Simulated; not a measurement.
How long does CCSD(T) take for InF3?

InF3 has 4 atoms, and is taken here as neutral and with spin multiplicity 3, which need not be its ground state. A run at the CCSD(T)/def2-TZVPP level (143 basis functions) needed 1.8 min, on 4 threads of an Arm Neoverse V1, building on an earlier run.

Neighbour distances: In–F 1.95 to 2.13 Å. Single points, computed with an electronic-structure code. Settings: unrestricted; no search from other starts. Each one ran with 4 threads of an Arm Neoverse V1.

Method      Basis                       Energy (hartree)  Correlation energy (hartree)  Wall time  Notes
BLYP-D4     def2-TZVP (143 functions)   −489.71166        –                             1.5 s      core potential; started from an earlier run
PBE-D4      def2-TZVP (143 functions)   −489.48420        –                             1.4 s      core potential; started from an earlier run
r²SCAN-D4   def2-TZVP (143 functions)   −489.70808        –                             3.3 s      core potential; started from an earlier run
HF          STO-3G (42 functions)       −5976.89825       –                             0.45 s
BHLYP-D4    def2-TZVP (143 functions)   −489.55176        –                             3.0 s      core potential; started from an earlier run
PBE0-D4     def2-TZVP (143 functions)   −489.46066        –                             2.0 s      core potential; started from an earlier run
r²SCAN0-D4  def2-TZVP (143 functions)   −489.61812        –                             3.5 s      core potential; started from an earlier run
B2PLYP      def2-TZVP (143 functions)   −489.37295        –                             3.2 s      7 frozen orbitals; core potential; started from an earlier run
MP2         def2-TZVP (143 functions)   −488.58830        −0.98170                      2.2 s      7 frozen orbitals; core potential; started from an earlier run
RPA@PBE     def2-TZVP (143 functions)   −489.03443        −1.51788                      3.0 s      7 frozen orbitals; core potential; started from an earlier run
CCSD(T)     def2-TZVPP (143 functions)  −488.63506        −1.02846                      1.8 min    7 frozen orbitals; core potential; started from an earlier run

No ratio to PBE-D4/def2-TZVP is drawn for the higher levels, because of different settings or a start from an earlier run. The T1 diagnostic reaches 0.047, so coupled cluster is less dependable here than usual.

The CCSD(T)/def2-TZVPP run was launched with:
    dft run in.yaml --threads 4 --pin off --events-out ev --progress --plain --max-ram 3916MiB

Times are wall-clock times, each measured once on a host shared with other jobs, which makes it rough. The program was a development build of December 2026, and later builds may differ in speed. Results belong to these settings; their convergence is not shown here.
